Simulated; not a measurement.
C2H2FN at 8 levels of theory: results, times and hardware

C2H2FN has 6 atoms, and is taken here with a charge of +1 and with spin multiplicity 2. A run at the CCSD(T)/def2-TZVPP level (152 basis functions) finished in 38 s, on 2 threads of an Intel Xeon 6975P-C (Granite Rapids).

Neighbour distances include: C–F 1.34 Å, C–N 1.22 Å, C–C 1.31 Å, N–H 1.02 Å. Single points, computed with an electronic-structure code. Settings: unrestricted. Hardware for each run: 2 threads of an Intel Xeon 6975P-C (Granite Rapids).

Method     Basis                       Energy (hartree)  Correlation energy (hartree)  Wall time  Notes
PBE-D4     def2-TZVPP (152 functions)  −231.44261        –                             1.3 s
r²SCAN-D4  def2-TZVPP (152 functions)  −231.57329        –                             2.4 s
B3LYP-D4   def2-TZVPP (152 functions)  −231.69137        –                             1.7 s
PBE0-D4    def2-TZVPP (152 functions)  −231.43395        –                             1.9 s
ωB97M-V    def2-TZVPP (152 functions)  −231.61204        –                             4.1 s
B2PLYP     def2-TZVPP (152 functions)  −231.52544        –                             3.1 s      4 frozen orbitals
MP2        def2-QZVPP (288 functions)  −231.26088        −0.76212                      16 s       4 frozen orbitals
CCSD(T)    def2-TZVPP (152 functions)  −231.25550        −0.76641                      38 s       4 frozen orbitals

No ratio to PBE-D4/def2-TZVPP is drawn for the higher levels, because of different settings or searches for a lower state. ⟨S²⟩ of the unrestricted determinant reaches 0.93, against 0.75 for a pure spin state.

The CCSD(T)/def2-TZVPP run was launched with:
    dft run in.yaml --threads 2 --pin off --events-out ev --progress --plain --max-ram 4352MiB

Each time is the wall time of a single run on a host shared with other jobs, which makes it rough. The times of the program are those of a development build of December 2026. Unless noted, its times include a search for a lower state from other starts. The results hold for the settings shown, and need not be converged.
